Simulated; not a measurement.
# The cost of calculations on CH6LiOSi

CH6LiOSi has 10 atoms, and is taken here with a charge of +1 and with spin multiplicity 1. A run at the CCSD(T)/def2-TZVPP level (207 basis functions) took 63 s, on 2 threads of an Arm Neoverse V2. Every run below took under five minutes.

Neighbour distances include: Si–O 1.92 Å, Si–C 1.75 Å, Li–C 2.04 Å, Si–H 1.48 Å. Single points, computed with an electronic-structure code. Settings: def2-TZVPP (207 functions). Each run used 2 threads of an Arm Neoverse V2.

| Method | Energy (hartree) | Correlation energy (hartree) | HOMO–LUMO gap (eV) | Wall time | Notes |
| --- | --- | --- | --- | --- | --- |
| PBE-D4 | −413.48650 | – | – | 2.2 s |  |
| r²SCAN-D4 | −413.70581 | – | – | 4.6 s |  |
| B3LYP-D4 | −413.84249 | – | – | 3.1 s |  |
| PBE0-D4 | −413.52926 | – | 6.38 | 2.7 s |  |
| ωB97M-V | −413.71708 | – | – | 9.5 s |  |
| CCSD(T) | −413.12178 | −0.64647 | – | 63 s | 7 frozen orbitals |

On like hardware and at like settings, r²SCAN-D4 took about 2.1 times as long as PBE-D4, ωB97M-V about 4.3 times and CCSD(T) about 28 times.

The CCSD(T) run was launched with `dft run in.yaml --threads 2 --pin off --events-out ev --progress --plain --max-ram 4352MiB`.

Times are wall-clock times, each measured once on a shared host, where other jobs can slow it. The times of the program are those of a development build of December 2026. Unless noted, its times include a search for a lower state from other starts. The results hold for the settings shown, and need not be converged.
